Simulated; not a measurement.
# AlSnSiNH6: results and run times by method

AlSnSiNH6 has 10 atoms, and is taken here as neutral and with spin multiplicity 1. A run at the r²SCAN-D4/def2-SVP level (106 basis functions) took 1.4 s, on 2 threads of an Intel Xeon 6975P-C (Granite Rapids). Every run below took under ten seconds.

Neighbour distances include: Al–Sn 2.78 Å, Sn–N 2.31 Å, Si–N 1.63 Å, Al–N 1.92 Å. Single points, computed with an electronic-structure code. Hardware for each run: 2 threads of an Intel Xeon 6975P-C (Granite Rapids).

| Method | Basis | Energy (hartree) | HOMO–LUMO gap (eV) | Wall time | Notes |
| --- | --- | --- | --- | --- | --- |
| r²SCAN-D4 | def2-SVP (106 functions) | −804.29577 | 1.89 | 1.4 s | no search from other starts; core potential |
| HF | STO-3G (56 functions) | −6544.95458 | – | 0.59 s |  |

No ratio is drawn from the two times, since the runs differ in settings.

The r²SCAN-D4/def2-SVP run was launched with `dft run input.yaml --threads 2 --pin off --max-ram 4350MiB --events-out events.jsonl --progress --plain --runs-dir runs`.

Each time is the wall time of a single run on a host shared with other jobs, which makes it rough. The times of the program are those of a development build of December 2026. Unless noted, its times include a search for a lower state from other starts. Results belong to these settings; their convergence is not shown here.
